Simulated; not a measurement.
# The cost of calculations on CH7InOSSi

CH7InOSSi has 12 atoms, and is taken here as neutral and with spin multiplicity 1. A run at the CCSD(T)/def2-TZVPP level (294 basis functions) took 22 s, on one NVIDIA H100 GPU and 2 threads of an AMD EPYC 7R13 (Zen 3).

Neighbour distances include: In–S 3.02 Å, In–C 2.18 Å, Si–O 1.66 Å, C–S 1.84 Å. Single points, run with an electronic-structure code. Settings: core potential. Each one ran with one NVIDIA H100 GPU and 2 threads of an AMD EPYC 7R13 (Zen 3).

| Method | Basis | Energy (hartree) | Correlation energy (hartree) | HOMO–LUMO gap (eV) | Dipole (D) | Wall time | Notes |
| --- | --- | --- | --- | --- | --- | --- | --- |
| PBE-D4 | def2-TZVPP (294 functions) | −994.96122 | – | 3.44 | 0.36 | 37 s | also forces |
| r²SCAN-D4 | def2-TZVPP (294 functions) | −995.37110 | – | 3.90 | 0.41 | 47 s | also forces |
| B3LYP-D4 | def2-TZVPP (294 functions) | −995.54402 | – | 4.77 | 0.38 | 24 s | also forces |
| PBE0-D4 | def2-TZVPP (294 functions) | −995.02740 | – | 5.22 | – | 25 s |  |
| ωB97X-V | def2-TZVPP (294 functions) | −995.25174 | – | 9.17 | – | 23 s |  |
| B2PLYP | def2-TZVPP (294 functions) | −994.85966 | – | – | – | 26 s | 16 frozen orbitals |
| MP2 | def2-QZVPP (546 functions) | −993.81364 | −1.25421 | – | – | 27 s | 16 frozen orbitals |
| CCSD(T) | def2-TZVPP (294 functions) | −993.62966 | −1.09773 | – | – | 22 s | 16 frozen orbitals |

No ratio to PBE-D4/def2-TZVPP is drawn for the higher levels, because of different settings or a GPU on a shared host. A busy host probably lengthened these runs.

The CCSD(T)/def2-TZVPP run was launched with `dft run in.yaml --threads 2 --pin off --events-out ev --progress --plain --max-ram 32768MiB --backend cuda --devices 0, --max-vram 18GiB`.

Each time is the wall time of a single run on a shared host, where other jobs can slow it. Other jobs may have used the GPU too. The times of the program are those of a development build of December 2026. Unless noted, its times include a search for a lower state from other starts. Results belong to these settings; their convergence is not shown here.
